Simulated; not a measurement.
# ScAlN2 at 11 levels of theory: results, times and hardware

ScAlN2 has 4 atoms, and is taken here as neutral and with spin multiplicity 1. A run at the CCSD(T)/def2-TZVPP level (168 basis functions) needed 21 s, on 4 threads of an Arm Neoverse V2, building on an earlier run. Every run below took under a minute.

Neighbour distances: Sc–Al 2.43 Å, Sc–N 1.90 Å, Al–N 1.75 Å. Single points, run with an electronic-structure code. Hardware for each run: 4 threads of an Arm Neoverse V2.

| Method | Basis | Energy (hartree) | Correlation energy (hartree) | HOMO–LUMO gap (eV) | Dipole (D) | Wall time | Notes |
| --- | --- | --- | --- | --- | --- | --- | --- |
| BLYP-D4 | def2-TZVP (144 functions) | −1112.66966 | – | 0.76 | – | 1.2 s | no search from other starts; started from an earlier run |
| PBE | cc-pVTZ (162 functions) | −1112.18849 | – | – | 3.43 | 2.1 s | density fitting; also forces |
| r²SCAN-D4 | def2-TZVP (144 functions) | −1112.52749 | – | 1.05 | – | 2.4 s | no search from other starts; started from an earlier run |
| HF | 6-31G (58 functions) | −1110.30922 | – | 7.22 | – | 0.35 s | no search from other starts |
| B3LYP-D4 | def2-TZVP (144 functions) | −1112.67374 | – | 2.21 | – | 1.6 s | no search from other starts; started from an earlier run |
| CAM-B3LYP-D4 | def2-TZVP (144 functions) | −1112.60732 | – | 4.79 | – | 1.8 s | no search from other starts; started from an earlier run |
| PBE0-D4 | def2-TZVP (144 functions) | −1112.20081 | – | 2.58 | – | 1.5 s | no search from other starts; started from an earlier run |
| B2PLYP | def2-TZVP (144 functions) | −1112.28596 | – | – | – | 2.5 s | 12 frozen orbitals; no search from other starts; started from an earlier run |
| MP2 | def2-TZVP (144 functions) | −1111.31885 | −0.81252 | – | – | 1.4 s | 12 frozen orbitals; no search from other starts; started from an earlier run |
| RPA@PBE | def2-TZVP (144 functions) | −1111.63684 | −1.21210 | – | – | 2.0 s | 12 frozen orbitals; no search from other starts; started from an earlier run |
| CCSD(T) | def2-TZVPP (168 functions) | −1111.36961 | −0.86020 | – | – | 21 s | 12 frozen orbitals; no search from other starts; started from an earlier run |

No ratio to PBE/cc-pVTZ is drawn for the higher levels, since the runs differ in settings.

The CCSD(T)/def2-TZVPP run was launched with `dft run in.yaml --threads 4 --pin off --events-out ev --progress --plain --max-ram 3916MiB`.

Times are wall-clock times, each measured once on a shared host, where other jobs can slow it. The times of the program are those of a development build of December 2026. Unless noted, its times include a search for a lower state from other starts. Results belong to these settings; their convergence is not shown here.
